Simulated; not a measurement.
# The cost of calculations on MgNi3Te4

The system is a crystal of composition MgNi3Te4. A run at the r²SCAN level (8 atoms, 10×10×4 k mesh) took 13 min, on 1 thread of an Arm Neoverse V2.

Cell: 8 atoms, space group P-4m2, edges of 4.212, 4.212 and 11.653 Å, angles of 90°, 25.84 Å³ per atom. Single points with forces, stress, bands on a path, DOS, Bader charges and populations, run with an electronic-structure code. Settings: a 10×10×4 k mesh; no spin polarisation. Each one ran with 1 thread of an Arm Neoverse V2.

| Method | Basis | Gap (eV) | Pressure (GPa) | Largest force (eV/Å) | Wall time | Notes |
| --- | --- | --- | --- | --- | --- | --- |
| PBE | PAW, 420 eV | none | 0.0 | 0.007 | 7.8 min | also fields on a grid |
| PBEsol | PAW, 420 eV | none | −3.0 | 0.244 | 7.3 min |  |
| r²SCAN | PAW, 500 eV | none | −1.5 | 0.027 | 13 min |  |

No ratio to PBE is drawn for r²SCAN, since the runs differ in settings.

The r²SCAN run was launched with `dft run input.yaml --threads 1 --pin off --max-ram 2560MiB --backend cpu --events-out ev --progress --plain --runs-dir out`.

Times are wall-clock times, each measured once on a host shared with other jobs, which makes it rough. The times of the program are those of a development build of December 2026. Results belong to these settings; their convergence is not shown here.
